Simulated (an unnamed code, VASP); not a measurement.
# The cost of calculations on B2O3

The system is a crystal of composition B2O3. A run at the HSE06 level (10 atoms, 6×6×6 k mesh) finished in 2.1 h in VASP, on one NVIDIA H100 GPU and 1 MPI rank on an AMD EPYC 7R13 (Zen 3).

Cell: 10 atoms, space group Cmc2_1, edges of 4.540, 4.540 and 4.133 Å, angles of 90°, 90° and 61.1°, 7.46 Å³ per atom. Single points with forces and stress, run with VASP 6.6.1. Settings: no spin polarisation.

| Method | Basis | k mesh | Gap (eV) | Pressure (GPa) | Largest force (eV/Å) | Wall time | Hardware | Notes |
| --- | --- | --- | --- | --- | --- | --- | --- | --- |
| PBE | PAW (B, O), 520 eV | 4×4×4 | 8.68 | 6.3 | 0.179 | 36 s | 1 MPI rank, Intel Xeon Platinum 8559C (Emerald Rapids) |  |
| r²SCAN | PAW (B, O), 660 eV | 4×4×4 | 9.41 | 0.0 | 0.009 | 3.2 min | 1 MPI rank, AMD EPYC (Zen 5) | also fields on a grid |
| HSE06 | PAW (B, O), 520 eV | 6×6×6 | 10.63 | −1.8 | 0.128 | 2.1 h | 1 × NVIDIA H100 + 1 MPI rank, AMD EPYC 7R13 (Zen 3) | PRECFOCK = Fast |

No ratio to PBE is drawn for r²SCAN or HSE06, since the runs differ in hardware and settings. The times of r²SCAN and HSE06 include a first step with PBE, which took 49 s and 49 s.

The starting cell is the same as above. Relaxations of cell and atoms, computed with the unnamed code. Settings: a 6×6×6 k mesh; no spin polarisation.

| Method | Basis | Relaxed volume (Å³/atom) | Gap (eV) | Notes |
| --- | --- | --- | --- | --- |
| PBE | PAW, 420 eV | 7.66 | 8.38 |  |
| r²SCAN | PAW, 500 eV | 7.45 | 9.38 | also fields on a grid |

Each step of the HSE06 run was launched with `mpirun -np 1 vasp_std > vasp.out`.

Each time is the wall time of a single run on a host shared with other jobs, which makes it rough. Other jobs may have used the GPU too. The unnamed code was a development build of December 2026. Gaps are read on the k mesh, which can miss the band edges. Results belong to these settings; their convergence is not shown here.
